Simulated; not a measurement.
# How long does CCSD(T) take for C2H2O?

C2H2O has 5 atoms, and is taken here with a charge of +1 and with spin multiplicity 2. A run at the CCSD(T)/STO-3G level (17 basis functions) took 0.76 s, on 1 thread of an Arm Neoverse V1. Every run below took under five minutes.

Neighbour distances: C–O 1.23 Å, C–C 1.39 Å, C–H 1.08 to 1.09 Å. Single points, run with an electronic-structure code. Settings: STO-3G (17 functions); unrestricted. Hardware for each run: 1 thread of an Arm Neoverse V1.

| Method | Energy (hartree) | Correlation energy (hartree) | Wall time | Notes |
| --- | --- | --- | --- | --- |
| PBE | −149.98961 | – | 4.5 s |  |
| SVWN5 | −148.88370 | – | 2.3 s |  |
| r²SCAN | −150.10681 | – | 11 s |  |
| HF | −149.41438 | – | 0.32 s |  |
| HSE06 | −149.99947 | – | 6.3 s |  |
| PBE0 | −150.00675 | – | 4.5 s |  |
| ωB97M-V | −150.14513 | – | 60 s |  |
| B2PLYP | −149.94723 | – | 7.2 s | 3 frozen orbitals |
| MP2 | −149.52299 | −0.10861 | 0.52 s | 3 frozen orbitals |
| RPA@PBE | −149.65326 | −0.30223 | 5.4 s | 3 frozen orbitals |
| CCSD(T) | −149.56947 | −0.15508 | 0.76 s | 3 frozen orbitals |

No ratio to PBE is drawn for the higher levels, because of different settings or searches for a lower state. ⟨S²⟩ of the unrestricted determinant reaches 1.74, against 0.75 for a pure spin state. MP2 gives 70 % of the correlation energy of CCSD(T).

The CCSD(T) run was launched with `dft run input.yaml --threads 1 --pin off --max-ram 2610MiB --events-out events.jsonl --progress --plain --runs-dir runs`.

Times are wall-clock times, each measured once on a host shared with other jobs, which makes it rough. The program was a development build of December 2026, and later builds may differ in speed. Unless noted, its times include a search for a lower state from other starts. Results belong to these settings; their convergence is not shown here.
